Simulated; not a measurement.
# How long does B2PLYP take for C2H4BrFO?

C2H4BrFO (SMILES CC(O)(F)Br) has 9 atoms, and is taken here as neutral and with spin multiplicity 3, which need not be its ground state. A run at the B2PLYP/def2-TZVPP level (228 basis functions) finished in 36 s, on 4 threads of an Intel Xeon Platinum 8488C (Sapphire Rapids). Every run below took under a minute.

Neighbour distances include: C–Br 2.00 Å, C–F 1.36 Å, C–O 1.35 Å, C–C 1.50 Å. Single point, computed with an electronic-structure code. Settings: pcseg-2 (219 functions); unrestricted. ωB97 took 19 s on 4 threads of an Intel Xeon Platinum 8488C (Sapphire Rapids). Result: energy −2827.91142 hartree.

Another geometry was used too. Neighbour distances include: C–Br 1.68 Å, C–F 1.33 Å, C–O 1.41 Å, C–C 1.57 Å. The geometry need not be a minimum. Single point with forces, computed with an electronic-structure code. Settings: def2-TZVPP (228 functions); unrestricted. B2PLYP (13 frozen orbitals) took 36 s on 4 threads of an Intel Xeon Platinum 8488C (Sapphire Rapids). Result: energy −2826.96914 hartree.

The B2PLYP/def2-TZVPP run was launched with `dft run in.yaml --threads 4 --pin off --events-out ev --progress --plain --max-ram 10444MiB`.

Each time is the wall time of a single run on a shared host, where other jobs can slow it. The program was a development build of December 2026, and later builds may differ in speed. Unless noted, its times include a search for a lower state from other starts. Results belong to these settings; their convergence is not shown here.
